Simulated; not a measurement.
# Timings for C11H14FN3: PBE and PBE0

C11H14FN3 has 29 atoms, and is taken here with a charge of +1 and with spin multiplicity 2. A run at the PBE0-D4/def2-SVP level (280 basis functions) needed 26 s, on 4 threads of an Arm Neoverse V2. Every run below took under a minute.

Neighbour distances: C–F 1.34 Å, C–N 1.17 to 1.46 Å, C–C 1.38 to 1.44 Å, C–H 1.09 to 1.11 Å. Single points, computed with an electronic-structure code. Settings: def2-SVP (280 functions); unrestricted; no search from other starts. Hardware for each run: 4 threads of an Arm Neoverse V2.

| Method | Energy (hartree) | Wall time | Notes |
| --- | --- | --- | --- |
| PBE-D4 | −690.08355 | 13 s | started from an earlier run |
| PBE0-D4 | −690.11901 | 26 s |  |

No cost ratio is given, since the runs differ in settings.

The PBE0-D4 run was launched with `dft run in.yaml --threads 4 --pin off --events-out ev --progress --plain --max-ram 6963MiB`.

Times are wall-clock times, each measured once on a shared host, where other jobs can slow it. The program was a development build of December 2026, and later builds may differ in speed. The results hold for the settings shown, and need not be converged.
